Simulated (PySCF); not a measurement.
# Timings for C6H8Cl2: BLYP and PBE0

C6H8Cl2 (SMILES C=C1CCC(Cl)(Cl)C1) has 16 atoms, and is taken here as neutral and with spin multiplicity 1. An NMR calculation at the PBE0/pcSseg-1 level (190 basis functions) needed 47 s in PySCF, on 1 thread of an Arm Neoverse N1. Every run below took under five minutes.

Neighbour distances: C–Cl 1.78 to 1.79 Å, C–C 1.32 to 1.53 Å, C–H 1.08 to 1.09 Å. NMR calculations with field gradients, computed with PySCF 2.14.0 (with in-house routines). Settings: pcSseg-1 (190 functions); density fitting. Each run used 1 thread of an Arm Neoverse N1.
- BLYP: 62 s; mean C shielding 88.5 ppm, mean H shielding 28.30 ppm, HOMO–LUMO gap 5.03 eV
- PBE0: 47 s; mean C shielding 100.2 ppm, mean H shielding 28.21 ppm, HOMO–LUMO gap 7.18 eV

No cost ratio is given, since the runs differ in settings.

Each time is the wall time of a single run on a shared host, where other jobs can slow it. Results belong to these settings; their convergence is not shown here.
